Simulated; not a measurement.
# How long does CCSD(T) take for C4H8Na?

C4H8Na has 13 atoms, and is taken here with a charge of +1 and with spin multiplicity 1. A run at the CCSD(T)/def2-SVP level (111 basis functions) took 20 s, on 2 threads of an Intel Xeon at 2.5 GHz (Skylake/Cascade Lake).

Neighbour distances: Na–C 2.70 to 2.96 Å, C–C 1.35 to 1.54 Å, Na–H 2.45 Å, C–H 1.10 to 1.11 Å. Single points, computed with an electronic-structure code. Each one ran with 2 threads of an Intel Xeon at 2.5 GHz (Skylake/Cascade Lake).

| Method | Basis | Energy (hartree) | Correlation energy (hartree) | Wall time | Notes |
| --- | --- | --- | --- | --- | --- |
| MP2 | def2-TZVPP (268 functions) | −318.70762 | −0.84517 | 14 s | 5 frozen orbitals |
| CCSD(T) | def2-SVP (111 functions) | −318.27191 | −0.63781 | 20 s | 5 frozen orbitals |

No cost ratio is given, since the runs differ in settings.

The CCSD(T)/def2-SVP run was launched with `dft run input.yaml --threads 2 --pin off --max-ram 4350MiB --events-out events.jsonl --progress --plain --runs-dir runs`.

Times are wall-clock times, each measured once on a shared host, where other jobs can slow it. The program was a development build of December 2026, and later builds may differ in speed. Unless noted, its times include a search for a lower state from other starts. Results belong to these settings; their convergence is not shown here.
